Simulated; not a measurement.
# The cost of calculations on CHClSi

CHClSi (SMILES [SiH]#CCl) has 4 atoms, and is taken here as neutral and with spin multiplicity 1. A geometry optimisation at the PBE0-D4/def2-TZVP level (111 basis functions) took 62 s, on 2 threads of an Arm Neoverse V1. Every run below took under five minutes.

Neighbour distances: C–Cl 1.75 Å, Si–C 1.72 Å, Si–H 1.46 Å. Single points, computed with an electronic-structure code. Each one ran with 1 thread of an Arm Neoverse V1.

| Method | Basis | Energy (hartree) | Wall time | Notes |
| --- | --- | --- | --- | --- |
| r²SCAN-D4 | def2-SVP (55 functions) | −787.86332 | 1.2 s | no search from other starts |
| HF | STO-3G (24 functions) | −777.89395 | 0.12 s |  |

No ratio is drawn from the two times, since the runs differ in settings.

Neighbour distances at the start: C–Cl 1.75 Å, Si–C 1.72 Å, Si–H 1.46 Å. Geometry optimisation, run with an electronic-structure code. Settings: def2-TZVP (111 functions). PBE0-D4 took 62 s on 2 threads of an Arm Neoverse V1. Result: energy −788.02157 hartree, dipole 0.96 D.

The PBE0-D4/def2-TZVP run was launched with `dft run in.yaml --threads 2 --pin off --events-out ev --progress --plain --max-ram 4352MiB`.

Times are wall-clock times, each measured once on a host shared with other jobs, which makes it rough. The times of the program are those of a development build of December 2026. Unless noted, its times include a search for a lower state from other starts. Results belong to these settings; their convergence is not shown here.
